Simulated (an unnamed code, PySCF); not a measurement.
# Timings for Si2H3O: r²SCAN and more

Si2H3O (SMILES [SiH]O[SiH2+]) has 6 atoms, and is taken here with a charge of +1 and with spin multiplicity 3, which need not be its ground state.

Neighbour distances: Si–O 1.61 to 1.62 Å, Si–H 1.44 to 1.45 Å. Single points, computed with the unnamed code. Settings: unrestricted. Each run used 2 threads of an Intel Xeon Platinum 8259CL (Cascade Lake).

| Method | Basis | Energy (hartree) | Wall time | Notes |
| --- | --- | --- | --- | --- |
| r²SCAN-D4 | def2-SVP (65 functions) | −655.33888 | 1.5 s | no search from other starts |
| HF | STO-3G (26 functions) | −646.54715 | 0.24 s |  |

⟨S²⟩ of the unrestricted determinant reaches 2.25, against 2.00 for a pure spin state.

Another geometry was used too. Neighbour distances: Si–O 1.61 to 1.62 Å, Si–H 1.44 to 1.46 Å. Single point, computed with PySCF 2.14.0 (with in-house routines). Settings: def2-TZVP (123 functions); unrestricted; density fitting. PBE0-D3(BJ) result: energy −655.39905 hartree.

The r²SCAN-D4/def2-SVP run was launched with `dft run input.yaml --threads 2 --pin off --max-ram 4350MiB --events-out events.jsonl --progress --plain --runs-dir runs`.

Each time is the wall time of a single run on a host shared with other jobs, which makes it rough. The times of the unnamed code are those of a development build of December 2026. Unless noted, its times include a search for a lower state from other starts. The results hold for the settings shown, and need not be converged.
